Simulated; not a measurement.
# C3H5GeNO at 3 levels of theory: results, times and hardware

C3H5GeNO (SMILES N#CC1O[CH]1[GeH3]) has 11 atoms, and is taken here as neutral and with spin multiplicity 1. A run at the CCSD(T)/def2-SVP level (127 basis functions) took 55 s, on 2 threads of an Intel Xeon at 2.5 GHz (Skylake/Cascade Lake).

Neighbour distances include: Ge–C 1.98 Å, C–O 1.42 to 1.43 Å, C–N 1.16 Å, C–C 1.45 to 1.49 Å. Single points, computed with an electronic-structure code. Each one ran with 2 threads of an Intel Xeon at 2.5 GHz (Skylake/Cascade Lake).

| Method | Basis | Energy (hartree) | Correlation energy (hartree) | Wall time | Notes |
| --- | --- | --- | --- | --- | --- |
| MP2 | def2-TZVPP (273 functions) | −2322.36489 | −1.15591 | 31 s | 14 frozen orbitals |
| CCSD(T) | def2-SVP (127 functions) | −2321.68473 | −1.02756 | 55 s | 14 frozen orbitals |

No cost ratio is given, since the runs differ in settings.

Another geometry was used too. Neighbour distances include: Ge–C 1.96 Å, C–O 1.39 to 1.40 Å, C–N 1.14 Å, C–C 1.43 to 1.48 Å. Single point, computed with an electronic-structure code. Settings: def2-SVP (127 functions); no search from other starts. r²SCAN-D4 took 6.9 s on 2 threads of an Intel Xeon at 2.5 GHz (Skylake/Cascade Lake). Result: energy −2323.62644 hartree, HOMO–LUMO gap 6.20 eV.

The CCSD(T)/def2-SVP run was launched with `dft run input.yaml --threads 2 --pin off --max-ram 5220MiB --events-out events.jsonl --progress --plain --runs-dir runs`.

Each time is the wall time of a single run on a shared host, where other jobs can slow it. The times of the program are those of a development build of December 2026. Unless noted, its times include a search for a lower state from other starts. Results belong to these settings; their convergence is not shown here.
